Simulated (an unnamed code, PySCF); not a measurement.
# Timings for C3H5F3O2S: r²SCAN, CCSD(T) and more

C3H5F3O2S (SMILES CS(=O)COC(F)(F)F) has 14 atoms, and is taken here as neutral and with spin multiplicity 1. A run at the CCSD(T)/def2-SVP level (155 basis functions) needed 80 s in the unnamed code, on 4 threads of an Arm Neoverse V1.

Neighbour distances include: S–O 1.51 Å, C–S 1.83 to 1.88 Å, C–F 1.32 to 1.35 Å, C–O 1.35 to 1.41 Å. Single points, computed with the unnamed code. Hardware for each run: 4 threads of an Arm Neoverse V1.
- MP2 (def2-TZVPP, 360 functions; 13 frozen orbitals): 13 s; energy −964.19994 hartree, correlation energy −1.89552 hartree
- CCSD(T) (def2-SVP, 155 functions; 13 frozen orbitals): 80 s; energy −962.99796 hartree, correlation energy −1.55195 hartree

No cost ratio is given, since the runs differ in settings.

Another geometry was used too. Neighbour distances include: S–O 1.46 Å, C–S 1.84 to 1.89 Å, C–F 1.32 to 1.34 Å, C–O 1.32 to 1.43 Å. NMR calculation, run with PySCF 2.14.0 (with in-house routines). Settings: pcSseg-1 (185 functions); density fitting; PBE0. Result: mean C shielding 99.2 ppm, mean H shielding 28.30 ppm, HOMO–LUMO gap 7.29 eV.

Another geometry was used too. Neighbour distances include: S–O 1.46 Å, C–S 1.84 to 1.90 Å, C–F 1.32 to 1.35 Å, C–O 1.32 to 1.42 Å. Single point, computed with the unnamed code. Settings: def2-SVP (155 functions); no search from other starts. r²SCAN-D4 took 2.2 s on 4 threads of an Arm Neoverse V1. Result: energy −964.60110 hartree.

The CCSD(T)/def2-SVP run was launched with `dft run input.yaml --threads 4 --pin off --max-ram 7830MiB --events-out events.jsonl --progress --plain --runs-dir runs`.

Times are wall-clock times, each measured once on a host shared with other jobs, which makes it rough. The times of the unnamed code are those of a development build of December 2026. Unless noted, its times include a search for a lower state from other starts. The results hold for the settings shown, and need not be converged.
